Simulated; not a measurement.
Ga2AlH: results and run times by method

Ga2AlH has 4 atoms, and is taken here as neutral and with spin multiplicity 1. A run at the CCSDT(Q)/cc-pVDZ level (77 basis functions) needed 34 s, on 1 thread of an Arm Neoverse V1. Every run below took under five minutes.

Neighbour distances: Ga–Ga 2.79 Å, Ga–Al 2.64 Å, Ga–H 1.82 Å. Single points, run with an electronic-structure code. Settings: cc-pVDZ (77 functions). Hardware for each run: 1 thread of an Arm Neoverse V1.

Method         Energy (hartree)  Correlation energy (hartree)  Wall time  Notes
PBE            −4091.90313       –                             58 s       unrestricted
HF             −4088.88141       –                             35 s       unrestricted
B3LYP          −4092.74354       –                             85 s       unrestricted
HSE06          −4091.98972       –                             95 s       unrestricted
PBE0           −4091.99570       –                             66 s       unrestricted
B2PLYP         −4091.65851       –                             42 s       33 frozen orbitals; unrestricted
MP2            −4089.01506       −0.13364                      16 s       33 frozen orbitals; unrestricted; no search from other starts; also forces
RPA@PBE        −4089.15269       −0.32451                      82 s       33 frozen orbitals; unrestricted
MRCISD+Q(8,8)  −4089.07157       –                             57 s       frozen core
CCSD(T)        −4089.07024       −0.20248                      16 s       33 frozen orbitals
CCSDT(Q)       −4089.07270       −0.20494                      34 s       33 frozen orbitals

On like hardware and at like settings, CCSD(T) took about 0.28 times as long as MRCISD+Q(8,8), and CCSDT(Q) about 0.59 times. A ratio under one can come from fewer iterations or a quieter host. ⟨S²⟩ of the unrestricted determinant reaches 1.12, against 0.00 for a pure spin state. CCSDT(Q) lies 2.46 millihartree below CCSD(T).

Another geometry was used too. Neighbour distances: Ga–Ga 2.70 Å, Ga–Al 2.70 Å, Ga–H 1.62 Å. Single points, computed with an electronic-structure code. Settings: cc-pVDZ (77 functions); unrestricted.

Method    Energy (hartree)  Correlation energy (hartree)  Wall time  Hardware                                            Notes
PBE       −4091.89421       –                             36 s       1 thread, AMD EPYC 7R13 (Zen 3)
r²SCAN    −4092.54936       –                             98 s       1 thread, AMD EPYC 7R13 (Zen 3)
CCSDT(Q)  −4089.06886       −0.18253                      32 s       1 × NVIDIA H100 + 2 threads, AMD EPYC 7R13 (Zen 3)  33 frozen orbitals

No ratio to PBE is drawn for r²SCAN or CCSDT(Q), because of different hardware or searches for a lower state. ⟨S²⟩ of the unrestricted determinant reaches 1.21, against 0.00 for a pure spin state. The T1 diagnostic reaches 0.091, so coupled cluster is less dependable here than usual. A busy host probably lengthened the run of CCSDT(Q).

The CCSDT(Q) (CPU) run was launched with:
    dft run in.yaml --threads 1 --pin off --events-out ev --progress --plain --max-ram 2393MiB

Each time is the wall time of a single run on a shared host, where other jobs can slow it. Other jobs may have used the GPU too. The times of the program are those of a development build of December 2026. Unless noted, its times include a search for a lower state from other starts. Results belong to these settings; their convergence is not shown here.
